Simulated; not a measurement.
# Timings for Ba2HfZrO6: PBEsol and HSE06

The system is a periodic cell of composition Ba2HfZrO6. A run at the HSE06 level (40 atoms, 1×1×1 k mesh) took 92 s, on 7 threads of an Arm Neoverse V2. Every run below took under five minutes.

Cell: 40 atoms, space group P-1, edges of 8.334 Å, angles of 90°, 14.47 Å³ per atom. Single point with forces, populations and analysis of states, run with an electronic-structure code. Settings: plane waves to 420 eV with PAW; a 1×1×1 k mesh; no spin polarisation. HSE06 took 92 s on 7 threads of an Arm Neoverse V2. Result: gap 4.81 eV, largest force 0.136 eV/Å.

Starting cell: 40 atoms, edges of 8.336 Å, angles of 90°, 14.48 Å³ per atom. Relaxation of the atoms and part of the cell, computed with an electronic-structure code. Further output: populations. Settings: plane waves to 420 eV with PAW; a 1×1×1 shifted k mesh; no spin polarisation; symmetry off. PBEsol took 54 s on 7 threads of an Arm Neoverse V2. Result: relaxed volume 14.47 Å³/atom, gap 4.21 eV.

The HSE06 run was launched with `dft run in.yaml --threads 7 --pin off --max-ram 13300MiB --runs-dir r --events-out ev --progress --plain`.

Each time is the wall time of a single run on a host shared with other jobs, which makes it rough. The times of the program are those of a development build of December 2026. Gaps are read on the k mesh, which can miss the band edges. The 1×1×1 mesh is coarse, and a denser one would cost more. The results hold for the settings shown, and need not be converged.
